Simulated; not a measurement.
# C4H9NO: results and run times by method

C4H9NO (SMILES COC1CC1N) has 15 atoms, and is taken here as neutral and with spin multiplicity 1. A run at the CCSD(T)/def2-SVP level (129 basis functions) finished in 80 s, on 2 threads of an AMD EPYC (Zen 3). Every run below took under five minutes.

Neighbour distances include: C–O 1.39 to 1.41 Å, C–N 1.43 Å, C–C 1.49 to 1.51 Å, N–H 1.02 Å. Single points, run with an electronic-structure code. Each one ran with 2 threads of an AMD EPYC (Zen 3).
- MP2 (def2-TZVPP, 312 functions; 6 frozen orbitals): 31 s; energy −287.20445 hartree, correlation energy −1.12767 hartree
- CCSD(T) (def2-SVP, 129 functions; 6 frozen orbitals): 80 s; energy −286.74969 hartree, correlation energy −0.99804 hartree

No cost ratio is given, since the runs differ in settings.

Another geometry was used too. Neighbour distances include: C–O 1.40 to 1.41 Å, C–N 1.43 Å, C–C 1.50 to 1.52 Å, N–H 1.02 Å. Single point, run with an electronic-structure code. Settings: def2-SVP (129 functions); no search from other starts. r²SCAN-D4 took 6.9 s on 2 threads of an AMD EPYC (Zen 3). Result: energy −287.37802 hartree, HOMO–LUMO gap 6.15 eV.

The CCSD(T)/def2-SVP run was launched with `dft run input.yaml --threads 2 --pin off --max-ram 5220MiB --events-out events.jsonl --progress --plain --runs-dir runs`.

Times are wall-clock times, each measured once on a host shared with other jobs, which makes it rough. The program was a development build of December 2026, and later builds may differ in speed. Unless noted, its times include a search for a lower state from other starts. Results belong to these settings; their convergence is not shown here.
